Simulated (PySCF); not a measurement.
C5H8F3N at 2 levels of theory: results, times and hardware

C5H8F3N (SMILES [H]N=CCCCC(F)(F)F) has 17 atoms, and is taken here as neutral and with spin multiplicity 1. An NMR calculation at the PBE0/pcSseg-1 level (193 basis functions) took 34 s in PySCF, on 1 thread of an Intel Xeon Platinum 8488C (Sapphire Rapids). Every run below took under a minute.

Neighbour distances include: C–F 1.34 to 1.35 Å, C–N 1.25 Å, C–C 1.49 to 1.53 Å, N–H 1.02 Å. NMR calculations with field gradients, run with PySCF 2.14.0 (with in-house routines). Settings: density fitting. Each one ran with 1 thread of an Intel Xeon Platinum 8488C (Sapphire Rapids).

Method   Basis                     Mean C shielding (ppm)  Mean H shielding (ppm)  HOMO–LUMO gap (eV)  Wall time  Notes
HCTH407  3-21G (97 functions)      132.8                   29.06                   4.74                26 s       also a triplet excitation
PBE0     pcSseg-1 (193 functions)  104.7                   27.52                   7.46                34 s       also fields on a grid

No ratio is drawn from the two times, since the runs differ in settings.

Times are wall-clock times, each measured once on a host shared with other jobs, which makes it rough. Results belong to these settings; their convergence is not shown here.
